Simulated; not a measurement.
# The cost of calculations on C2HAlO

C2HAlO (SMILES [CH]1=[C]2[O][Al]12) has 5 atoms, and is taken here as neutral and with spin multiplicity 1. A run at the r²SCAN-D4/def2-SVP level (65 basis functions) took 1.5 s, on 1 thread of an Arm Neoverse V1. Every run below took under ten seconds.

Neighbour distances include: Al–O 1.81 Å, Al–C 2.13 to 2.18 Å, C–O 1.28 Å, C–C 1.27 Å. Single points, computed with an electronic-structure code. Each one ran with 1 thread of an Arm Neoverse V1.
- r²SCAN-D4 (def2-SVP, 65 functions; no search from other starts): 1.5 s; energy −394.09625 hartree
- HF (STO-3G, 25 functions): 0.12 s; energy −388.12211 hartree

No ratio is drawn from the two times, since the runs differ in settings.

The r²SCAN-D4/def2-SVP run was launched with `dft run input.yaml --threads 1 --pin off --max-ram 2610MiB --events-out events.jsonl --progress --plain --runs-dir runs`.

Each time is the wall time of a single run on a host shared with other jobs, which makes it rough. The times of the program are those of a development build of December 2026. Unless noted, its times include a search for a lower state from other starts. Results belong to these settings; their convergence is not shown here.
